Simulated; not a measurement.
Timings for Ga16As15N: r²SCAN and HSE06

The system is a periodic cell of composition Ga16As15N. A run at the HSE06 level (64 atoms, 1×1×1 k mesh) took 59 s, on one NVIDIA GB300 GPU and 8 threads of an Arm Neoverse V2. Every run below took under five minutes.

Cell: 64 atoms, space group Cmm2, edges of 11.187 Å, angles of 90°, 21.88 Å³ per atom. Single points with forces, populations and analysis of states, computed with an electronic-structure code. Settings: a 1×1×1 k mesh; no spin polarisation. Each run used one NVIDIA GB300 GPU and 8 threads of an Arm Neoverse V2.

Method  Basis        Gap (eV)  Largest force (eV/Å)  Wall time
r²SCAN  PAW, 500 eV  0.30      0.063                 7.5 s
HSE06   PAW, 420 eV  0.76      0.053                 59 s

No cost ratio is given, since the runs differ in settings.

Each time is the wall time of a single run on a shared host, where other jobs can slow it. Other jobs may have used the GPU too. The program was a development build of December 2026, and later builds may differ in speed. Gaps are read on the k mesh, which can miss the band edges. The results hold for the settings shown, and need not be converged.
